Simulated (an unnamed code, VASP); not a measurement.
# How long does G₀W₀@PBE take for BeSnP2?

The system is a crystal of composition BeSnP2. A run at the G₀W₀@PBE level (4 atoms, 4×4×4 k mesh) finished in 17 min in the unnamed code, on 2 threads of an Arm Neoverse V2.

Cell: 4 atoms, space group R3m, edges of 6.679 Å, angles of 33.4°, 20.09 Å³ per atom. Single points, computed with the unnamed code. Settings: no spin polarisation.

| Method | Basis | k mesh | Gap (eV) | Pressure (GPa) | Largest force (eV/Å) | Wall time | Hardware | Notes |
| --- | --- | --- | --- | --- | --- | --- | --- | --- |
| PBE | PAW, 420 eV | 8×8×8 | 0.52 | 1.2 | 0.293 | 4.2 s | 4 threads, Arm Neoverse V1 | also forces, stress and bands on a path |
| r²SCAN | PAW, 500 eV | 6×6×6 | 0.77 | 0.0 | 0.009 | 7.5 s | 2 threads, Arm Neoverse V1 | also forces and stress |
| HSE06 | PAW, 420 eV | 4×4×4 | 1.23 | −0.5 | 0.085 | 47 s | 4 threads, Arm Neoverse V1 | also forces, stress and bands on a path |
| HSE06 | PAW, 420 eV | 6×6×6 | 1.21 | −0.7 | 0.066 | 2.5 min | 4 threads, Arm Neoverse V1 | also forces, stress and bands on a path |
| PBE0 | PAW, 420 eV | 6×6×6 | 1.86 | −0.9 | 0.104 | 4.9 min | 2 threads, Arm Neoverse V1 | also forces, stress, bands on a path and fields on a grid |
| G₀W₀@HSE06 | PAW, 420 eV | 4×4×4 | 1.44 | – | – | 6.1 min | 2 threads, Arm Neoverse V2 | 302 empty bands; screening to 140 eV; contour deformation |
| G₀W₀@LDA | PAW, 420 eV | 4×4×4 | 1.05 | – | – | 3.5 min | 2 threads, Arm Neoverse V2 | 302 empty bands; screening to 140 eV; contour deformation |
| G₀W₀@PBE | PAW, 420 eV | 4×4×4 | 1.11 | – | – | 17 min | 2 threads, Arm Neoverse V2 | 555 empty bands; screening to 210 eV; contour deformation |
| G₀W₀@PBE | PAW, 420 eV | 4×4×4 | 1.11 | – | – | 2.4 min | 1 × NVIDIA H100 + 2 threads, AMD EPYC 7R13 (Zen 3) | 855 empty bands; screening to 260 eV; contour deformation |

No ratio to PBE is drawn for the higher levels, since the runs differ in hardware or settings. The 1.44 eV of G₀W₀@HSE06 is a quasiparticle gap; its starting point has 1.23 eV.

The cell is the same as above. Single points, computed with VASP 6.6.1. Settings: a 4×4×4 k mesh; no spin polarisation.

| Method | Basis | Gap (eV) | Pressure (GPa) | Largest force (eV/Å) | Hardware | Notes |
| --- | --- | --- | --- | --- | --- | --- |
| PBE | PAW (Be, P, Sn_d), 600 eV | 0.52 | 1.4 | 0.243 | 1 MPI rank, Intel Xeon | also forces and stress |
| r²SCAN | PAW (Be, P, Sn_d), 660 eV | 0.78 | 0.1 | 0.057 | 1 MPI rank, AMD EPYC (Zen 5) | also forces and stress |
| HSE06 | PAW (Be, P, Sn_d), 520 eV | 1.23 | −0.7 | 0.106 | 1 MPI rank, AMD EPYC (Zen 5) | also forces and stress |
| G₀W₀@PBE | PAW (Be_GW, P_GW, Sn_d_GW), 500 eV | 1.13 | – | – | 1 MPI rank, Intel Xeon | 252 bands; screening to 120 eV; PRECFOCK = Fast |

The 1.13 eV of G₀W₀@PBE is a quasiparticle gap; its starting point has 0.52 eV.

Starting cell: 4 atoms, space group R3m, edges of 6.705 Å, angles of 33.4°, 20.33 Å³ per atom. Relaxations of cell and atoms, run with the unnamed code. Settings: an 8×8×8 k mesh; no spin polarisation. Each run used 2 threads of an Arm Neoverse V1.

| Method | Basis | Relaxed volume (Å³/atom) | Gap (eV) | Wall time |
| --- | --- | --- | --- | --- |
| LDA | PAW, 420 eV | 19.25 | 0.36 | 29 s |
| r²SCAN | PAW, 500 eV | 20.09 | 0.77 | 58 s |

No cost ratio is given, since the runs differ in settings.

The G₀W₀@PBE (unnamed code, CPU) run was launched with `dft run input.yaml --threads 2 --pin off --max-ram 3686MiB --backend cpu --events-out ev --progress --plain --runs-dir out`.

Times are wall-clock times, each measured once on a shared host, where other jobs can slow it. Other jobs may have used the GPU too. The times of the unnamed code are those of a development build of December 2026. Gaps are read on the k mesh, which can miss the band edges. Results belong to these settings; their convergence is not shown here.
